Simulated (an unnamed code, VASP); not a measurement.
# Si16CO32: results and run times by method

The system is a supercell of composition Si16CO32. A run at the HSE06 level (49 atoms, 1×1×1 k mesh) needed 2.4 min in VASP, on one NVIDIA H100 GPU and 1 MPI rank on an AMD EPYC 7R13 (Zen 3).

Cell: 49 atoms, edges of 10.098 Å, angles of 119.6°, 119.6° and 90.7°, 14.95 Å³ per atom. Single points with forces, stress and fields on a grid, run with VASP 6.6.1. Settings: a 1×1×1 k mesh; no spin polarisation.
- PBE (plane waves to 520 eV with PAW (C, O, Si)): 3.4 min with 1 MPI rank on an AMD EPYC (Zen 5); gap 2.16 eV, pressure 0.5 GPa, largest force 0.049 eV/Å
- r²SCAN (plane waves to 580 eV with PAW (C, O, Si)): 10 min with 1 MPI rank on an AMD EPYC (Zen 5); gap 2.69 eV, pressure −4.0 GPa, largest force 0.375 eV/Å
- HSE06 (plane waves to 520 eV with PAW (C, O, Si); PRECFOCK = Fast): 2.4 min on one NVIDIA H100 GPU and 1 MPI rank on an AMD EPYC 7R13 (Zen 3); gap 4.00 eV, pressure −4.3 GPa, largest force 0.494 eV/Å

No ratio to PBE is drawn for r²SCAN or HSE06, since the runs differ in hardware or settings. The gap is 1.84 eV wider with HSE06 than with PBE. The times of r²SCAN and HSE06 include a first step with PBE, which took 2.9 min and 37 s.

The cell is the same as above. Single points with forces, computed with the unnamed code. Settings: no spin polarisation. Each one ran with 8 threads of an Intel Xeon 6975P-C (Granite Rapids).
- PBE (plane waves to 420 eV with PAW (an earlier set); 1×1×1 shifted mesh): gap 2.16 eV, largest force 0.058 eV/Å
- r²SCAN (plane waves to 500 eV with PAW (an earlier set); 1×1×1 mesh): gap 2.67 eV, largest force 0.381 eV/Å
- HSE06 (plane waves to 420 eV with PAW (an earlier set); 1×1×1 mesh): gap 3.99 eV, largest force 0.483 eV/Å

No ratio to PBE is drawn for r²SCAN or HSE06, since the runs differ in settings.

Each step of the HSE06 (VASP) run was launched with `mpirun -np 1 vasp_gam > vasp.out`.

Times are wall-clock times, each measured once on a host shared with other jobs, which makes it rough. Other jobs may have used the GPU too. The unnamed code was a development build of December 2026. Gaps lie between the cell's highest filled and lowest empty level on the k mesh. The 1×1×1 mesh is coarse, and a denser one would cost more. Results belong to these settings; their convergence is not shown here.
